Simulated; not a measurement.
# K2: results and run times by method

K2 has 2 atoms, and is taken here with a charge of +1 and with spin multiplicity 2. A run at the CCSD(T)/def2-QZVPP level (140 basis functions) finished in 11 s, on one NVIDIA H100 GPU and 2 threads of an AMD EPYC 7R13 (Zen 3). Every run below took under a minute.

Neighbour distances: K–K 4.01 Å. Single points, computed with an electronic-structure code. Settings: unrestricted.
- ωB97M-V (def2-TZVPP, 66 functions): 7.5 s on 2 threads of an AMD EPYC 7R13 (Zen 3); energy −1199.62884 hartree
- ωB97X-V (def2-TZVPP, 66 functions): 6.5 s on 2 threads of an AMD EPYC 7R13 (Zen 3); energy −1199.51783 hartree
- B2PLYP (def2-TZVPP, 66 functions; 10 frozen orbitals): 3.2 s on 2 threads of an AMD EPYC 7R13 (Zen 3); energy −1199.38868 hartree
- CCSD(T) (def2-TZVPP, 66 functions; 10 frozen orbitals): 2.7 s on 2 threads of an AMD EPYC 7R13 (Zen 3); energy −1198.52210 hartree, correlation energy −0.33855 hartree
- CCSD(T) (def2-QZVPP, 140 functions; 10 frozen orbitals): 11 s on one NVIDIA H100 GPU and 2 threads of an AMD EPYC 7R13 (Zen 3); energy −1198.66621 hartree, correlation energy −0.45972 hartree

No ratio to ωB97M-V/def2-TZVPP is drawn for B2PLYP/def2-TZVPP, CCSD(T)/def2-TZVPP or CCSD(T)/def2-QZVPP, because of different hardware or settings or searches for a lower state. A busy host probably lengthened the runs of CCSD(T)/def2-TZVPP and CCSD(T)/def2-QZVPP.

The CCSD(T)/def2-QZVPP run was launched with `dft run in.yaml --threads 2 --pin off --events-out ev --progress --plain --max-ram 32768MiB --backend cuda --devices 0, --max-vram 18GiB`.

Times are wall-clock times, each measured once on a host shared with other jobs, which makes it rough. Other jobs may have used the GPU too. The times of the program are those of a development build of December 2026. Unless noted, its times include a search for a lower state from other starts. Results belong to these settings; their convergence is not shown here.
